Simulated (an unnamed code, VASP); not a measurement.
# How long does r²SCAN take for KPCl6?

The system is a crystal of composition KPCl6. A relaxation of cell and atoms at the r²SCAN+rVV10 level (8 atoms, 6×6×4 k mesh) took 2.2 h in VASP, with 1 MPI rank on an Intel Xeon.

Starting cell: 8 atoms, space group P4/mmm, edges of 4.447, 4.447 and 9.170 Å, angles of 90°, 22.67 Å³ per atom. Relaxation of cell and atoms, run with VASP 6.6.1. Settings: plane waves to 550 eV with PAW (Cl, K_sv, P); a 6×6×4 k mesh; no spin polarisation. r²SCAN+rVV10 took 2.2 h with 1 MPI rank on an Intel Xeon. Result: relaxed volume 22.52 Å³/atom, no gap.

The time of r²SCAN+rVV10 includes a first relaxation with PBE, which took 23 min.

Starting cell: 8 atoms, space group P4/mmm, edges of 4.947, 4.947 and 9.756 Å, angles of 90°, 29.85 Å³ per atom. Relaxation of cell and atoms, run with the unnamed code. Settings: plane waves to 420 eV with PAW; a 4×4×2 k mesh; no spin polarisation; PBEsol. Result: relaxed volume 22.67 Å³/atom, no gap.

Each step of the r²SCAN+rVV10 run was launched with `mpirun -np 1 vasp_std > vasp.out`.

Each time is the wall time of a single run on a shared host, where other jobs can slow it. The unnamed code was a development build of December 2026. Results belong to these settings; their convergence is not shown here.
